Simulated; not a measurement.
# How long does r²SCAN take for Rb3Na?

The system is a crystal of composition Rb3Na. A relaxation of cell and atoms at the r²SCAN level (4 atoms, 12×12×8 k mesh) needed 5.0 min, on 1 thread of a virtual AMD Turin (Zen 5). Every run below took under ten minutes.

Starting cell: 4 atoms, space group P6/mmm, edges of 6.361, 6.361 and 6.713 Å, angles of 90°, 90° and 120°, 58.80 Å³ per atom. Relaxations of cell and atoms, computed with an electronic-structure code. Settings: a 12×12×8 k mesh; no spin polarisation.

| Method | Basis | Relaxed volume (Å³/atom) | Gap (eV) | Wall time | Hardware | Notes |
| --- | --- | --- | --- | --- | --- | --- |
| PBE | PAW, 420 eV | 95.70 | none | 4.3 min | 1 thread, Intel Xeon Platinum 8488C (Sapphire Rapids) | also fields on a grid |
| r²SCAN | PAW, 500 eV | 97.35 | none | 5.0 min | 1 thread, virtual AMD Turin (Zen 5) |  |

No cost ratio is given, since the runs differ in hardware and settings.

The r²SCAN run was launched with `dft run input.yaml --threads 1 --pin off --max-ram 3072MiB --backend cpu --events-out ev --progress --plain --runs-dir out`.

Each time is the wall time of a single run on a host shared with other jobs, which makes it rough. The program was a development build of December 2026, and later builds may differ in speed. The results hold for the settings shown, and need not be converged.
